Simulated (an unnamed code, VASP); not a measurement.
How long does r²SCAN take for SrCaF4?

The system is a crystal of composition SrCaF4. A relaxation of cell and atoms at the r²SCAN+rVV10 level (6 atoms, 4×4×4 k mesh) took 2.4 h in VASP, with 1 MPI rank on an Intel Xeon.

Starting cell: 6 atoms, space group I-4m2, edges of 7.246 Å, angles of 120.9°, 120.9° and 88.4°, 44.18 Å³ per atom. Relaxation of cell and atoms, computed with VASP 6.6.1. Settings: plane waves to 660 eV with PAW (Ca_sv, F, Sr_sv); a 4×4×4 k mesh; no spin polarisation. r²SCAN+rVV10 took 2.4 h with 1 MPI rank on an Intel Xeon. Result: relaxed volume 45.19 Å³/atom, gap 6.92 eV.

The time of r²SCAN+rVV10 includes a first relaxation with PBE, which took 14 min.

Starting cell: 6 atoms, space group I-4, edges of 5.610 Å, angles of 123.8°, 123.8° and 83.5°, 19.46 Å³ per atom. Relaxation of cell and atoms, run with the unnamed code. Further output: fields on a grid. Settings: plane waves to 420 eV with PAW; a 6×6×6 k mesh; no spin polarisation; PBEsol. Result: relaxed volume 44.18 Å³/atom, gap 6.29 eV.

Each step of the r²SCAN+rVV10 run was launched with:
    mpirun -np 1 vasp_std > vasp.out

Each time is the wall time of a single run on a host shared with other jobs, which makes it rough. The unnamed code was a development build of December 2026. Gaps are read on the k mesh, which can miss the band edges. The results hold for the settings shown, and need not be converged.
